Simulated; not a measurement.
# Timings for C2H6ClGa: HF and r²SCAN

C2H6ClGa has 10 atoms, and is taken here as neutral and with spin multiplicity 1. A run at the r²SCAN-D4/def2-SVP level (108 basis functions) took 2.2 s, on 2 threads of an Arm Neoverse V1. Every run below took under ten seconds.

Neighbour distances: Ga–Cl 2.18 Å, C–C 1.52 Å, C–H 1.09 Å. No bond of normal length joins C2H6 and GaCl, which come within 3.01 Å. Single points, run with an electronic-structure code. Hardware for each run: 2 threads of an Arm Neoverse V1.
- r²SCAN-D4 (def2-SVP, 108 functions; no search from other starts): 2.2 s; energy −2464.39893 hartree
- HF (STO-3G, 43 functions): 0.93 s; energy −2433.78488 hartree

No ratio is drawn from the two times, since the runs differ in settings.

The r²SCAN-D4/def2-SVP run was launched with `dft run input.yaml --threads 2 --pin off --max-ram 4350MiB --events-out events.jsonl --progress --plain --runs-dir runs`.

Each time is the wall time of a single run on a host shared with other jobs, which makes it rough. The program was a development build of December 2026, and later builds may differ in speed. Unless noted, its times include a search for a lower state from other starts. The results hold for the settings shown, and need not be converged.
